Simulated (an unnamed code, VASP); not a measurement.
# PuN: results and run times by method

The system is a crystal of composition PuN. A run at the HSE06 level (2 atoms, 8×8×8 k mesh) needed 4.6 min in the unnamed code, on 2 threads of an Arm Neoverse V1, building on an earlier run.

Cell: 2 atoms, space group F-43m, edges of 3.843 Å, angles of 60°, 20.06 Å³ per atom. Single points with forces, stress and populations, run with the unnamed code. Settings: plane waves to 420 eV with PAW. Each run used 2 threads of an Arm Neoverse V1.
- PBE+U (10×10×10 mesh; U = 4 eV on Pu; no spin polarisation): 5.3 s; no gap, pressure −10.2 GPa
- HSE06 (8×8×8 mesh; spin-polarised; started from an earlier run; also fields on a grid): 4.6 min; gap 0.51 eV, pressure −4.7 GPa, net moment 5.00 μB

No ratio is drawn from the two times, since the runs differ in settings.

Another cell: 2 atoms, space group F-43m, edges of 3.723 Å, angles of 60°, 18.25 Å³ per atom. Single points, run with VASP 6.6.1. Settings: a 12×12×12 k mesh.
- PBE (plane waves to 600 eV with PAW (N, Pu); no spin polarisation): no gap, pressure −10.2 GPa
- r²SCAN (plane waves to 800 eV with PAW (N, Pu); spin-polarised; also populations): no gap, pressure 1.2 GPa, net moment 4.98 μB

The HSE06 run was launched with `dft run input.yaml --threads 2 --pin off --max-ram 3072MiB --backend cpu --events-out ev --progress --plain --runs-dir out`.

Each time is the wall time of a single run on a host shared with other jobs, which makes it rough. The unnamed code was a development build of December 2026, and later builds may differ in speed. With spin, its times can include a search for a lower state. Gaps are read on the k mesh, which can miss the band edges. Some runs may not have reached the lowest state. Results belong to these settings; their convergence is not shown here.
